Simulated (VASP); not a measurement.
# What PBE and r²SCAN cost for AcTl

The system is a crystal of composition AcTl. A run at the r²SCAN level (4 atoms, 8×8×8 k mesh) needed 20 min in VASP, with 1 MPI rank on an Intel Xeon.

Cell: 4 atoms, space group Fd-3m, edges of 5.899 Å, angles of 60°, 36.29 Å³ per atom. Single points with fields on a grid, computed with VASP 6.6.1. Settings: an 8×8×8 k mesh; no spin polarisation.

| Method | Basis | Gap (eV) | Pressure (GPa) | Wall time | Hardware |
| --- | --- | --- | --- | --- | --- |
| LDA | PAW (Ac, Tl_d), 500 eV | none | −3.5 | 1.9 min | 1 MPI rank, AMD EPYC (Zen 5) |
| PBE | PAW (Ac, Tl_d), 500 eV | none | 0.0 | 2.1 min | 1 MPI rank, AMD EPYC (Zen 5) |
| r²SCAN | PAW (Ac, Tl_d), 800 eV | none | −0.9 | 20 min | 1 MPI rank, Intel Xeon |

No ratio to PBE is drawn for r²SCAN, since the runs differ in hardware and settings. The time of r²SCAN includes a first step with PBE, which took 4.0 min.

Each step of the r²SCAN run was launched with `mpirun -np 1 vasp_std > vasp.out`.

Times are wall-clock times, each measured once on a shared host, where other jobs can slow it. The results hold for the settings shown, and need not be converged.
